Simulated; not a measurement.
Timings for C5H10BP: HF and r²SCAN

C5H10BP (SMILES C=CC(BP)C=C) has 17 atoms, and is taken here as neutral and with spin multiplicity 1. A run at the r²SCAN-D4/def2-SVP level (152 basis functions) finished in 2.1 s, on 4 threads of an Arm Neoverse V1. Every run below took under ten seconds.

Neighbour distances include: B–P 1.87 Å, C–C 1.32 to 1.51 Å, B–C 1.59 Å, P–H 1.38 Å. Single points, run with an electronic-structure code. Each one ran with 4 threads of an Arm Neoverse V1.

Method     Basis                     Energy (hartree)  Wall time  Notes
r²SCAN-D4  def2-SVP (152 functions)  −562.24806        2.1 s      no search from other starts
HF         STO-3G (49 functions)     −554.04360        0.22 s

No cost ratio is given, since the runs differ in settings.

The r²SCAN-D4/def2-SVP run was launched with:
    dft run input.yaml --threads 4 --pin off --max-ram 7830MiB --events-out events.jsonl --progress --plain --runs-dir runs

Each time is the wall time of a single run on a shared host, where other jobs can slow it. The times of the program are those of a development build of December 2026. Unless noted, its times include a search for a lower state from other starts. Results belong to these settings; their convergence is not shown here.
